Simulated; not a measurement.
# CH5NOSSi at 8 levels of theory: results, times and hardware

CH5NOSSi (SMILES OC(=S)N[SiH3]) has 10 atoms, and is taken here as neutral and with spin multiplicity 1. A run at the CCSD(T)/def2-TZVPP level (247 basis functions) finished in 2.2 min, on 4 threads of an Arm Neoverse V1. Every run below took under five minutes.

Neighbour distances include: C–S 1.65 Å, Si–N 1.76 Å, C–O 1.33 Å, C–N 1.34 Å. Single points, run with an electronic-structure code. Each one ran with 4 threads of an Arm Neoverse V1.

| Method | Basis | Energy (hartree) | Correlation energy (hartree) | HOMO–LUMO gap (eV) | Dipole (D) | Wall time | Notes |
| --- | --- | --- | --- | --- | --- | --- | --- |
| PBE-D4 | def2-TZVPP (247 functions) | −858.39818 | – | 4.01 | 2.50 | 2.4 s | also forces |
| r²SCAN-D4 | def2-TZVPP (247 functions) | −858.76531 | – | 4.43 | 2.61 | 4.8 s | also forces |
| B3LYP-D4 | def2-TZVPP (247 functions) | −858.95957 | – | 5.66 | 2.50 | 4.4 s | also forces |
| PBE0-D4 | def2-TZVPP (247 functions) | −858.46056 | – | 6.13 | – | 2.9 s |  |
| ωB97X-V | def2-TZVPP (247 functions) | −858.74236 | – | 10.64 | – | 7.5 s |  |
| B2PLYP | def2-TZVPP (247 functions) | −858.53128 | – | – | – | 5.5 s | 13 frozen orbitals |
| MP2 | def2-QZVPP (461 functions) | −857.68161 | −0.96658 | – | – | 20 s | 13 frozen orbitals |
| CCSD(T) | def2-TZVPP (247 functions) | −857.66402 | −0.97714 | – | – | 2.2 min | 13 frozen orbitals |

With matching settings and hardware, r²SCAN-D4/def2-TZVPP took about 2.0 times as long as PBE-D4/def2-TZVPP, and B3LYP-D4/def2-TZVPP about 1.8 times. No ratio to PBE-D4/def2-TZVPP is drawn for the other higher levels, since the runs differ in settings.

The CCSD(T)/def2-TZVPP run was launched with `dft run in.yaml --threads 4 --pin off --events-out ev --progress --plain --max-ram 10444MiB`.

Each time is the wall time of a single run on a host shared with other jobs, which makes it rough. The times of the program are those of a development build of December 2026. Unless noted, its times include a search for a lower state from other starts. Results belong to these settings; their convergence is not shown here.
